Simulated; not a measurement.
# Timings for CH5NOSSi2: PBE, CCSD(T) and more

CH5NOSSi2 (SMILES N#C[SiH3].O[Si]S) has 11 atoms, and is taken here as neutral and with spin multiplicity 1. A run at the CCSD(T)/pcseg-1 level (121 basis functions) finished in 45 s, on 1 thread of an Intel Xeon at 2.5 GHz (Skylake/Cascade Lake).

Neighbour distances include: Si–S 2.19 Å, Si–O 1.62 Å, Si–C 1.87 Å, C–N 1.15 Å. No bond of normal length joins CH3NSi and SiH2SO, which come within 2.41 Å. Single points, run with an electronic-structure code. Settings: pcseg-1 (121 functions). Each one ran with 1 thread of an Intel Xeon at 2.5 GHz (Skylake/Cascade Lake).

| Method | Energy (hartree) | Correlation energy (hartree) | Wall time | Notes |
| --- | --- | --- | --- | --- |
| PBE | −1147.54916 | – | 6.9 s |  |
| PBEsol-D3(BJ)-ATM | −1145.21957 | – | 6.3 s |  |
| r²SCAN-D4 | −1148.02658 | – | 12 s |  |
| B3LYP | −1148.27697 | – | 8.1 s |  |
| B2PLYP | −1147.64242 | – | 16 s | 18 frozen orbitals |
| CCSD(T) | −1146.24771 | −0.84981 | 45 s | 18 frozen orbitals |

On like hardware and at like settings, r²SCAN-D4 took about 1.7 times as long as PBE, B3LYP about 1.2 times and B2PLYP about 2.3 times. No ratio to PBE is drawn for CCSD(T), since the runs differ in settings.

The CCSD(T) run was launched with `dft run job.yaml --threads 1 --pin off --max-ram 2610MiB --events-out events.jsonl --progress --plain --runs-dir runs`.

Each time is the wall time of a single run on a host shared with other jobs, which makes it rough. The times of the program are those of a development build of December 2026. Unless noted, its times include a search for a lower state from other starts. The results hold for the settings shown, and need not be converged.
